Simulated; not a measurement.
# The cost of calculations on C4H4F2Si

C4H4F2Si (SMILES FC1=C[SiH2]C(F)=C1) has 11 atoms, and is taken here as neutral and with spin multiplicity 1. A run at the r²SCAN-D4/def2-SVP level (122 basis functions) finished in 2.6 s, on 2 threads of an Arm Neoverse V1. Every run below took under ten seconds.

Neighbour distances include: Si–C 1.88 to 1.91 Å, C–F 1.34 Å, C–C 1.34 to 1.45 Å, Si–H 1.46 Å. Single points, run with an electronic-structure code. Each run used 2 threads of an Arm Neoverse V1.

| Method | Basis | Energy (hartree) | HOMO–LUMO gap (eV) | Wall time | Notes |
| --- | --- | --- | --- | --- | --- |
| r²SCAN-D4 | def2-SVP (122 functions) | −643.39565 | 3.47 | 2.6 s | no search from other starts |
| HF | STO-3G (43 functions) | −633.58234 | – | 0.22 s |  |

No cost ratio is given, since the runs differ in settings.

The r²SCAN-D4/def2-SVP run was launched with `dft run input.yaml --threads 2 --pin off --max-ram 5220MiB --events-out events.jsonl --progress --plain --runs-dir runs`.

Times are wall-clock times, each measured once on a shared host, where other jobs can slow it. The times of the program are those of a development build of December 2026. Unless noted, its times include a search for a lower state from other starts. The results hold for the settings shown, and need not be converged.
